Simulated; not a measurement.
# C4H3F2NO: results and run times by method

C4H3F2NO (SMILES FCc1ocnc1F) has 11 atoms, and is taken here as neutral and with spin multiplicity 1. A run at the CCSD(T)/def2-SVP level (127 basis functions) finished in 34 s, on 2 threads of an Intel Xeon. Every run below took under a minute.

Neighbour distances include: C–F 1.32 to 1.39 Å, C–O 1.34 to 1.38 Å, C–N 1.30 to 1.36 Å, C–C 1.37 to 1.48 Å. Single points, run with an electronic-structure code. Each one ran with 2 threads of an Intel Xeon.
- MP2 (def2-TZVPP, 290 functions; 8 frozen orbitals): 18 s; energy −483.11202 hartree, correlation energy −1.54764 hartree
- CCSD(T) (def2-SVP, 127 functions; 8 frozen orbitals): 34 s; energy −482.27946 hartree, correlation energy −1.29263 hartree

No cost ratio is given, since the runs differ in settings.

Another geometry was used too. Neighbour distances include: C–F 1.32 to 1.38 Å, C–O 1.33 to 1.36 Å, C–N 1.29 to 1.36 Å, C–C 1.37 to 1.49 Å. Single point, run with an electronic-structure code. Settings: def2-SVP (127 functions); no search from other starts. r²SCAN-D4 took 4.2 s on 2 threads of an Intel Xeon. Result: energy −483.25317 hartree.

The CCSD(T)/def2-SVP run was launched with `dft run input.yaml --threads 2 --pin off --max-ram 4350MiB --events-out events.jsonl --progress --plain --runs-dir runs`.

Times are wall-clock times, each measured once on a host shared with other jobs, which makes it rough. The program was a development build of December 2026, and later builds may differ in speed. Unless noted, its times include a search for a lower state from other starts. The results hold for the settings shown, and need not be converged.
